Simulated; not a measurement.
# The cost of calculations on C3O3W

C3O3W has 7 atoms, and is taken here with a charge of +2 and with spin multiplicity 1. A run at the PBE0-D4/def2-SVP level (116 basis functions) finished in 1.7 s, on 4 threads of an Arm Neoverse V1. Every run below took under a minute.

Neighbour distances: W–C 2.05 Å, C–O 1.12 Å. Single points, run with an electronic-structure code. Settings: core potential. Each run used 4 threads of an Arm Neoverse V1.

| Method | Basis | Energy (hartree) | Wall time | Notes |
| --- | --- | --- | --- | --- |
| LDA | def2-TZVPP | −403.64477 | 5.2 s |  |
| PBE-D4 | def2-TZVPP | −406.08939 | 7.5 s |  |
| r²SCAN-D4 | def2-TZVPP | −406.26341 | 15 s |  |
| B3LYP-D4 | def2-TZVPP | −406.42789 | 5.6 s |  |
| PBE0-D4 | def2-SVP (116 functions) | −405.59763 | 1.7 s |  |
| ωB97M-V | def2-TZVPP | −406.23380 | 45 s |  |
| B2PLYP | def2-TZVPP | −406.05986 | 15 s | 6 frozen orbitals |

On like hardware and at like settings, r²SCAN-D4/def2-TZVPP took about 2.0 times as long as PBE-D4/def2-TZVPP, ωB97M-V/def2-TZVPP about 6.0 times and B2PLYP/def2-TZVPP about 2.1 times. No ratio to PBE-D4/def2-TZVPP is drawn for PBE0-D4/def2-SVP, since the runs differ in settings.

The PBE0-D4/def2-SVP run was launched with `dft run input.yaml --threads 4 --pin off --max-ram 10240MiB --backend cpu --events-out ev --progress --plain --runs-dir out`.

Each time is the wall time of a single run on a shared host, where other jobs can slow it. The program was a development build of December 2026, and later builds may differ in speed. Unless noted, its times include a search for a lower state from other starts. Results belong to these settings; their convergence is not shown here.
